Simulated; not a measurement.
What HF and r²SCAN cost for CH2BSSi

CH2BSSi (SMILES C=B[Si]#[S+]) has 6 atoms, and is taken here with a charge of +1 and with spin multiplicity 1. A run at the r²SCAN-D4/def2-SVP level (74 basis functions) needed 1.8 s, on 1 thread of an Arm Neoverse V2. Every run below took under ten seconds.

Neighbour distances: Si–S 1.96 Å, B–Si 1.89 Å, B–C 1.38 Å, C–H 1.08 Å. Single points, run with an electronic-structure code. Hardware for each run: 1 thread of an Arm Neoverse V2.

Method     Basis                    Energy (hartree)  Wall time  Notes
r²SCAN-D4  def2-SVP (74 functions)  −751.11085        1.8 s      no search from other starts
HF         STO-3G (30 functions)    −741.40387        0.12 s

No ratio is drawn from the two times, since the runs differ in settings.

The r²SCAN-D4/def2-SVP run was launched with:
    dft run input.yaml --threads 1 --pin off --max-ram 2610MiB --events-out events.jsonl --progress --plain --runs-dir runs

Times are wall-clock times, each measured once on a host shared with other jobs, which makes it rough. The times of the program are those of a development build of December 2026. Unless noted, its times include a search for a lower state from other starts. The results hold for the settings shown, and need not be converged.
